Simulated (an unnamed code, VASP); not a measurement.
# Timings for NH4Br: PBE, HSE06 and more

The system is a crystal of composition NH4Br. A run at the HSE06 level (6 atoms, 4×4×4 k mesh) finished in 9.0 s in the unnamed code, on one NVIDIA H100 GPU and 2 threads of an AMD EPYC 7R13 (Zen 3).

Cell: 6 atoms, space group P-43m, edges of 3.986 Å, angles of 90°, 10.55 Å³ per atom. Single points with forces, stress and bands on a path, computed with the unnamed code. Settings: no spin polarisation.
- PBE (plane waves to 420 eV with PAW; 6×6×6 mesh): 1.5 s on 2 threads of an AMD EPYC 7R13 (Zen 3); gap 4.26 eV, pressure 2.6 GPa, largest force 0.329 eV/Å
- r²SCAN (plane waves to 500 eV with PAW; 6×6×6 mesh; also fields on a grid): 2.1 s on 2 threads of an AMD EPYC 7R13 (Zen 3); gap 4.86 eV, pressure 0.6 GPa, largest force 0.037 eV/Å
- HSE06 (plane waves to 420 eV with PAW; 4×4×4 mesh): 9.0 s on one NVIDIA H100 GPU and 2 threads of an AMD EPYC 7R13 (Zen 3); gap 5.50 eV, pressure 0.9 GPa, largest force 0.087 eV/Å
- PBE0 (plane waves to 420 eV with PAW; 4×4×4 mesh): 11 s on one NVIDIA H100 GPU and 2 threads of an AMD EPYC 7R13 (Zen 3); gap 6.20 eV, pressure 0.9 GPa, largest force 0.090 eV/Å

No ratio to PBE is drawn for r²SCAN, HSE06 or PBE0, since the runs differ in hardware or settings.

Starting cell: 6 atoms, space group P-43m, edges of 4.000 Å, angles of 90°, 10.67 Å³ per atom. Relaxations of cell and atoms, run with VASP 6.6.1. Settings: plane waves to 600 eV with PAW (Br, H, N); a 6×6×6 k mesh; no spin polarisation.
- PBEsol: relaxed volume 10.36 Å³/atom, gap 4.20 eV
- r²SCAN: relaxed volume 10.72 Å³/atom, gap 4.80 eV

The cell relaxes to 10.72 Å³ per atom with r²SCAN, against 10.36 with PBEsol.

Each step of the r²SCAN (VASP) run was launched with `mpirun -np 1 vasp_std > vasp.out`.

Times are wall-clock times, each measured once on a shared host, where other jobs can slow it. Other jobs may have used the GPU too. The unnamed code was a development build of December 2026, and later builds may differ in speed. Gaps are read on the k mesh, which can miss the band edges. Results belong to these settings; their convergence is not shown here.
